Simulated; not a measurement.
# CHBrCuF at 2 levels of theory: results, times and hardware

CHBrCuF (SMILES F[CH]([Cu])Br) has 5 atoms, and is taken here as neutral and with spin multiplicity 1. A run at the r²SCAN-D4/def2-SVP level (96 basis functions) took 1.8 s, on 2 threads of an Arm Neoverse V1.

Neighbour distances: C–Br 2.02 Å, Cu–C 1.99 Å, C–F 1.39 Å, C–H 1.10 Å. Single points, computed with an electronic-structure code. Each run used 2 threads of an Arm Neoverse V1.
- r²SCAN-D4 (def2-SVP, 96 functions; no search from other starts): 1.8 s; energy −4352.43748 hartree
- HF (STO-3G, 47 functions): 3.3 s; energy −4300.96859 hartree

No ratio is drawn from the two times, since the runs differ in settings.

The r²SCAN-D4/def2-SVP run was launched with `dft run input.yaml --threads 2 --pin off --max-ram 4350MiB --events-out events.jsonl --progress --plain --runs-dir runs`.

Times are wall-clock times, each measured once on a shared host, where other jobs can slow it. The program was a development build of December 2026, and later builds may differ in speed. Unless noted, its times include a search for a lower state from other starts. Results belong to these settings; their convergence is not shown here.
